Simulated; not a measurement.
# CH4BrFOSi at 8 levels of theory: results, times and hardware

CH4BrFOSi (SMILES O[SiH2]C(F)Br) has 9 atoms, and is taken here as neutral and with spin multiplicity 1. A run at the CCSD(T)/def2-TZVPP level (239 basis functions) needed 4.1 min, on 4 threads of an Arm Neoverse V1. Every run below took under five minutes.

Neighbour distances include: C–Br 1.95 Å, Si–O 1.64 Å, Si–C 1.90 Å, C–F 1.37 Å. Single points, run with an electronic-structure code. Each one ran with 4 threads of an Arm Neoverse V1.

| Method | Basis | Energy (hartree) | Correlation energy (hartree) | HOMO–LUMO gap (eV) | Dipole (D) | Wall time | Notes |
| --- | --- | --- | --- | --- | --- | --- | --- |
| PBE-D4 | def2-TZVPP (239 functions) | −3078.61058 | – | 5.12 | 1.40 | 2.7 s | also forces |
| r²SCAN-D4 | def2-TZVPP (239 functions) | −3079.22779 | – | 5.68 | 1.52 | 5.5 s | also forces |
| PBE0-D4 | def2-TZVPP (239 functions) | −3078.73025 | – | 7.40 | – | 3.6 s |  |
| ωB97M-V | def2-TZVPP (239 functions) | −3079.13788 | – | 11.52 | 1.49 | 13 s | also forces |
| ωB97X-V | def2-TZVPP (239 functions) | −3079.01691 | – | 11.93 | – | 8.5 s |  |
| B2PLYP | def2-TZVPP (239 functions) | −3078.72812 | – | – | – | 6.5 s | 17 frozen orbitals |
| MP2 | def2-QZVPP (450 functions) | −3077.49498 | −1.43770 | – | – | 23 s | 17 frozen orbitals |
| CCSD(T) | def2-TZVPP (239 functions) | −3077.11025 | −1.12140 | – | – | 4.1 min | 17 frozen orbitals |

With matching settings and hardware, r²SCAN-D4/def2-TZVPP took about 2.1 times as long as PBE-D4/def2-TZVPP, and ωB97M-V/def2-TZVPP about 4.7 times. No ratio to PBE-D4/def2-TZVPP is drawn for the other higher levels, since the runs differ in settings.

The CCSD(T)/def2-TZVPP run was launched with `dft run in.yaml --threads 4 --pin off --events-out ev --progress --plain --max-ram 10444MiB`.

Times are wall-clock times, each measured once on a shared host, where other jobs can slow it. The program was a development build of December 2026, and later builds may differ in speed. Unless noted, its times include a search for a lower state from other starts. Results belong to these settings; their convergence is not shown here.
